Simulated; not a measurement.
# Timings for CHGeNSb: HF and r²SCAN

CHGeNSb (SMILES [CH][N].[Ge][Sb]) has 5 atoms, and is taken here as neutral and with spin multiplicity 2. A run at the r²SCAN-D4/def2-SVP level (91 basis functions) needed 1.9 s, on 2 threads of an Intel Xeon 6975P-C (Granite Rapids). Every run below took under ten seconds.

Neighbour distances: Ge–Sb 2.43 Å, C–N 1.14 Å, C–H 1.06 Å. No bond of normal length joins CHN and GeSb, which come within 2.82 Å. Single points, run with an electronic-structure code. Settings: unrestricted. Each run used 2 threads of an Intel Xeon 6975P-C (Granite Rapids).
- r²SCAN-D4 (def2-SVP, 91 functions; no search from other starts; core potential): 1.9 s; energy −2410.34573 hartree
- HF (STO-3G, 56 functions): 5.7 s; energy −8394.72787 hartree

No ratio is drawn from the two times, since the runs differ in settings. ⟨S²⟩ of the unrestricted determinant reaches 1.63, against 0.75 for a pure spin state.

The r²SCAN-D4/def2-SVP run was launched with `dft run input.yaml --threads 2 --pin off --max-ram 4350MiB --events-out events.jsonl --progress --plain --runs-dir runs`.

Each time is the wall time of a single run on a host shared with other jobs, which makes it rough. The times of the program are those of a development build of December 2026. Unless noted, its times include a search for a lower state from other starts. Results belong to these settings; their convergence is not shown here.
